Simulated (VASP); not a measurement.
# The cost of calculations on RbKP

The system is a crystal of composition RbKP. A relaxation of cell and atoms at the r²SCAN level (6 atoms, 4×4×2 k mesh) finished in 81 min in VASP, with 1 MPI rank on an Intel Xeon.

Starting cell: 6 atoms, space group P6_3/mmc, edges of 4.985, 4.985 and 9.787 Å, angles of 90°, 90° and 60°, 35.10 Å³ per atom. Relaxations of cell and atoms, run with VASP 6.6.1. Settings: a 4×4×2 k mesh; no spin polarisation. Each run used 1 MPI rank on an Intel Xeon.

| Method | Basis | Relaxed volume (Å³/atom) | Gap (eV) | Wall time |
| --- | --- | --- | --- | --- |
| LDA | PAW (K_sv, P, Rb_sv), 500 eV | 31.02 | none | 11 min |
| r²SCAN | PAW (K_sv, P, Rb_sv), 550 eV | 34.62 | none | 81 min |

No ratio is drawn from the two times, since the runs differ in settings. The time of r²SCAN includes a first relaxation with PBE, which took 19 min.

Each step of the r²SCAN run was launched with `mpirun -np 1 vasp_std > vasp.out`.

Times are wall-clock times, each measured once on a shared host, where other jobs can slow it. The results hold for the settings shown, and need not be converged.
